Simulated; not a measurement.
# Mg5Zn19O24 at 3 levels of theory: results, times and hardware

The system is a periodic cell of composition Mg5Zn19O24. A run at the HSE06 level (96 atoms, 1×1×1 k mesh) needed 36 s, on one NVIDIA H100 GPU and 11 threads of an AMD EPYC 7R13 (Zen 3). Every run below took under a minute.

Cell: 96 atoms, space group P1, edges of 9.715, 11.225 and 10.386 Å, angles of 90°, 11.80 Å³ per atom. Single points with forces, populations and analysis of states, run with an electronic-structure code. Settings: a 1×1×1 k mesh; no spin polarisation. Each run used one NVIDIA H100 GPU and 11 threads of an AMD EPYC 7R13 (Zen 3).
- PBE (plane waves to 420 eV with PAW; also fields on a grid): 4.1 s; gap 1.26 eV, largest force 0.229 eV/Å
- r²SCAN (plane waves to 500 eV with PAW): 5.8 s; gap 1.71 eV, largest force 0.126 eV/Å
- HSE06 (plane waves to 420 eV with PAW): 36 s; gap 3.01 eV, largest force 0.179 eV/Å

No ratio to PBE is drawn for r²SCAN or HSE06, since the runs differ in settings. From PBE to HSE06 the gap goes from 1.26 to 3.01 eV.

The HSE06 run was launched with `dft run in.yaml --threads 11 --pin off --max-ram 154850MiB --runs-dir r --events-out ev --progress --plain --backend cuda --devices 0, --max-vram 75GiB`.

Each time is the wall time of a single run on a host shared with other jobs, which makes it rough. Other jobs may have used the GPU too. The program was a development build of December 2026, and later builds may differ in speed. Gaps are read on the k mesh, which can miss the band edges. Results belong to these settings; their convergence is not shown here.
